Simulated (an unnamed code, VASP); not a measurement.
# The cost of calculations on GaN

The system is a crystal of composition GaN. A relaxation of cell and atoms at the B3LYP level (2 atoms, 5×5×5 k mesh) needed 41 s in the unnamed code, on one NVIDIA H100 GPU and 2 threads of an AMD EPYC 7R13 (Zen 3).

Starting cell: 2 atoms, space group P-6m2, edges of 2.981, 2.981 and 2.683 Å, angles of 90°, 90° and 120°, 10.32 Å³ per atom. Relaxations of cell and atoms, computed with the unnamed code. Settings: plane waves to 420 eV with PAW; no spin polarisation.

| Method | k mesh | Relaxed volume (Å³/atom) | Gap (eV) | Wall time | Hardware |
| --- | --- | --- | --- | --- | --- |
| BLYP-D4 | 10×10×10 | 10.03 | none | 20 s | 2 threads, Intel Xeon at 2.7 GHz |
| HF | 5×5×5 | 9.71 | 8.13 | 62 s | 2 threads, Arm Neoverse V1 |
| B3LYP | 5×5×5 | 10.14 | 0.93 | 41 s | 1 × NVIDIA H100 + 2 threads, AMD EPYC 7R13 (Zen 3) |
| PBE0 | 5×5×5 | 9.77 | 1.61 | 92 s | 2 threads, Arm Neoverse N1 |
| PBEsol0 | 5×5×5 | 9.55 | 1.79 | 51 s | 1 × NVIDIA H100 + 2 threads, AMD EPYC 7R13 (Zen 3) |

No ratio to BLYP-D4 is drawn for B3LYP, PBE0 or PBEsol0, since the runs differ in hardware and settings.

The cell is the same as at the start above. Single points with forces and stress, computed with VASP 6.6.1. Settings: plane waves to 520 eV with PAW (Ga_d, N); no spin polarisation.

| Method | k mesh | Gap (eV) | Pressure (GPa) | Hardware | Notes |
| --- | --- | --- | --- | --- | --- |
| PBE | 10×10×10 | none | 0.7 | 1 MPI rank, Intel Xeon Platinum 8259CL (Cascade Lake) |  |
| HF | 5×5×5 | 7.50 | −12.8 | 1 MPI rank, virtual AMD Turin | also fields on a grid |
| PBE0 | 5×5×5 | 1.09 | −10.0 | 1 MPI rank, Intel Xeon Platinum 8259CL (Cascade Lake) |  |

Each step of the PBE0 (VASP) run was launched with `mpirun -np 1 vasp_std > vasp.out`.

Each time is the wall time of a single run on a host shared with other jobs, which makes it rough. Other jobs may have used the GPU too. The unnamed code was a development build of December 2026, and later builds may differ in speed. Gaps are read on the k mesh, which can miss the band edges. The results hold for the settings shown, and need not be converged.
